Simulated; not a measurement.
# How long does CCSD(T) take for AlNHOBr?

AlNHOBr (SMILES O[N-][Al+][Br]) has 5 atoms, and is taken here as neutral and with spin multiplicity 1. A run at the CCSD(T)/def2-TZVP level (153 basis functions) took 69 s, on 1 thread of an Intel Xeon Platinum 8488C (Sapphire Rapids). Every run below took under five minutes.

Neighbour distances: Al–Br 2.27 Å, Al–N 1.73 Å, N–O 1.41 Å, O–H 0.97 Å. Single points, run with an electronic-structure code. Each one ran with 1 thread of an Intel Xeon Platinum 8488C (Sapphire Rapids).

| Method | Basis | Energy (hartree) | Wall time | Notes |
| --- | --- | --- | --- | --- |
| r²SCAN-D4 | def2-SVP (83 functions) | −2946.50824 | 1.5 s | no search from other starts |
| HF | STO-3G (38 functions) | −2911.77152 | 0.24 s |  |

No cost ratio is given, since the runs differ in settings.

Another geometry was used too. Neighbour distances: Al–Br 2.25 Å, Al–N 1.72 Å, N–O 1.32 Å, O–H 0.97 Å. Single point, run with an electronic-structure code. Settings: def2-TZVP (153 functions). CCSD(T) (16 frozen orbitals) took 69 s on 1 thread of an Intel Xeon Platinum 8488C (Sapphire Rapids). Result: energy −2945.05713 hartree, correlation energy −0.84848 hartree.

The CCSD(T)/def2-TZVP run was launched with `dft run input.yaml --threads 1 --pin off --max-ram 2610MiB --events-out events.jsonl --progress --plain --runs-dir runs`.

Times are wall-clock times, each measured once on a shared host, where other jobs can slow it. The times of the program are those of a development build of December 2026. Unless noted, its times include a search for a lower state from other starts. Results belong to these settings; their convergence is not shown here.
